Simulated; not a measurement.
# Timings for Sn12H6O20F12: PBE and PBE0

Sn12H6O20F12 has 50 atoms, and is taken here with a charge of +2 and with spin multiplicity 3, which need not be its ground state. A run at the PBE0-D4/def2-SVP level (790 basis functions) took 41 s, on one NVIDIA H100 GPU and 11 threads of an AMD EPYC 7R13 (Zen 3). Every run below took under a minute.

Neighbour distances: Sn–Sn 3.24 to 3.32 Å, Sn–F 1.90 to 1.91 Å, Sn–O 2.05 to 2.11 Å, O–H 0.97 Å. Single points, run with an electronic-structure code. Settings: def2-SVP (790 functions); unrestricted; no search from other starts; density fitting; core potential. Hardware for each run: one NVIDIA H100 GPU and 11 threads of an AMD EPYC 7R13 (Zen 3).

| Method | Energy (hartree) | Wall time | Notes |
| --- | --- | --- | --- |
| PBE-D4 | −5273.72184 | 13 s | started from an earlier run |
| PBE0-D4 | −5273.65735 | 41 s |  |

No ratio is drawn from the two times, since the runs differ in settings.

The PBE0-D4 run was launched with `dft run in.yaml --threads 11 --pin off --events-out ev --progress --plain --max-ram 174080MiB --backend cuda --devices 0, --max-vram 75GiB`.

Each time is the wall time of a single run on a host shared with other jobs, which makes it rough. The program was a development build of December 2026, and later builds may differ in speed. Results belong to these settings; their convergence is not shown here.
